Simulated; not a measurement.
# The cost of calculations on Si39H44

Si39H44 has 83 atoms, and is taken here with a charge of −1 and with spin multiplicity 2. A run at the PBE0-D4/def2-SVP level (922 basis functions) took 40 s, on one NVIDIA H100 GPU and 11 threads of an AMD EPYC 7R13 (Zen 3).

Neighbour distances: Si–Si 2.34 to 2.37 Å, Si–H 1.51 Å. Single points, run with an electronic-structure code. Settings: def2-SVP (922 functions); unrestricted; no search from other starts; density fitting. Each one ran with one NVIDIA H100 GPU and 11 threads of an AMD EPYC 7R13 (Zen 3).

| Method | Energy (hartree) | Wall time | Notes |
| --- | --- | --- | --- |
| PBE-D4 | −11308.26227 | 16 s | started from an earlier run |
| LC-ωPBE | −11310.07739 | 43 s | started from an earlier run |
| PBE0-D4 | −11309.40003 | 40 s |  |

No ratio to PBE-D4 is drawn for LC-ωPBE or PBE0-D4, because of different settings or a start from an earlier run.

The PBE0-D4 run was launched with `dft run in.yaml --threads 11 --pin off --events-out ev --progress --plain --max-ram 110592MiB --backend cuda --devices 0, --max-vram 75GiB`.

Times are wall-clock times, each measured once on a host shared with other jobs, which makes it rough. The times of the program are those of a development build of December 2026. The results hold for the settings shown, and need not be converged.
